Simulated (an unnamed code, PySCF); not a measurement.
# How long does CCSD(T) take for SO?

SO has 2 atoms, and is taken here with a charge of −1 and with spin multiplicity 4, which need not be its ground state. A run at the CCSD(T)/def2-QZVPPD level (139 basis functions) took 54 s in the unnamed code, on 2 threads of an Arm Neoverse N1.

Neighbour distances: S–O 1.51 Å. Single points, run with the unnamed code. Settings: unrestricted. Each one ran with 2 threads of an Arm Neoverse N1.

| Method | Basis | Energy (hartree) | Correlation energy (hartree) | Wall time | Notes |
| --- | --- | --- | --- | --- | --- |
| LDA | def2-TZVPPD | −471.48532 | – | 2.1 s |  |
| PBE-D4 | def2-TZVPPD | −473.14675 | – | 4.3 s |  |
| r²SCAN-D4 | def2-TZVPPD | −473.32094 | – | 11 s |  |
| B3LYP-D4 | def2-TZVPPD | −473.40076 | – | 5.4 s |  |
| PBE0-D4 | def2-SVPD (50 functions) | −472.92143 | – | 4.9 s |  |
| ωB97M-V | def2-TZVPPD | −473.32811 | – | 8.8 s |  |
| B2PLYP | def2-TZVPPD | −473.20613 | – | 8.0 s | 6 frozen orbitals |
| CCSD(T) | def2-TZVPPD | −472.77246 | −0.42306 | 9.2 s | 6 frozen orbitals |
| CCSD(T) | def2-QZVPPD (139 functions) | −472.81973 | −0.44759 | 54 s | 6 frozen orbitals |

No ratio to PBE-D4/def2-TZVPPD is drawn for the higher levels, because of different settings or searches for a lower state. The T1 diagnostic reaches 0.071, so coupled cluster is less dependable here than usual.

Another geometry was used too. Neighbour distances: S–O 1.50 Å. Single points, run with PySCF 2.14.0 (with in-house routines). Settings: unrestricted. Hardware for each run: 1 thread of an Arm Neoverse V1.

| Method | Basis | Energy (hartree) | Correlation energy (hartree) | Notes |
| --- | --- | --- | --- | --- |
| HF | aug-cc-pVTZ (96 functions) | −472.34331 | – | density fitting |
| B3LYP-D3(BJ) | ma-def2-TZVP (76 functions) | −473.39723 | – | density fitting |
| MP2 | aug-cc-pVTZ (96 functions) | −472.73878 | −0.39537 | 6 frozen orbitals |

No ratio to HF/aug-cc-pVTZ is drawn for B3LYP-D3(BJ)/ma-def2-TZVP or MP2/aug-cc-pVTZ, since the runs differ in settings. The highest filled level lies above zero in at least one run, where the extra charge is then held only by the finite basis.

The CCSD(T)/def2-QZVPPD run was launched with `dft run input.yaml --threads 2 --pin off --max-ram 5120MiB --backend cpu --events-out ev --progress --plain --runs-dir out`.

Each time is the wall time of a single run on a shared host, where other jobs can slow it. The unnamed code was a development build of December 2026, and later builds may differ in speed. Unless noted, its times include a search for a lower state from other starts. The results hold for the settings shown, and need not be converged.
